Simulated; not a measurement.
# C4H11PSi at 3 levels of theory: results, times and hardware

C4H11PSi (SMILES C1CPCC[SiH2]1) has 17 atoms, and is taken here as neutral and with spin multiplicity 1. A run at the CCSD(T)/def2-SVP level (147 basis functions) took 21 s, on 4 threads of an Arm Neoverse V1.

Neighbour distances include: C–P 1.88 Å, Si–C 1.89 Å, C–C 1.54 Å, P–H 1.43 Å. Single points, run with an electronic-structure code. Each run used 4 threads of an Arm Neoverse V1.

| Method | Basis | Energy (hartree) | Correlation energy (hartree) | Wall time | Notes |
| --- | --- | --- | --- | --- | --- |
| MP2 | def2-TZVPP (362 functions) | −788.60091 | −0.97263 | 9.9 s | 14 frozen orbitals |
| CCSD(T) | def2-SVP (147 functions) | −788.13628 | −0.89967 | 21 s | 14 frozen orbitals |

No ratio is drawn from the two times, since the runs differ in settings.

Another geometry was used too. Neighbour distances include: C–P 1.86 Å, Si–C 1.90 Å, C–C 1.53 Å, P–H 1.41 Å. Single point, computed with an electronic-structure code. Settings: def2-SVP (147 functions); no search from other starts. r²SCAN-D4 took 2.0 s on 4 threads of an Arm Neoverse V1. Result: energy −789.43076 hartree.

The CCSD(T)/def2-SVP run was launched with `dft run input.yaml --threads 4 --pin off --max-ram 7830MiB --events-out events.jsonl --progress --plain --runs-dir runs`.

Each time is the wall time of a single run on a shared host, where other jobs can slow it. The program was a development build of December 2026, and later builds may differ in speed. Unless noted, its times include a search for a lower state from other starts. Results belong to these settings; their convergence is not shown here.
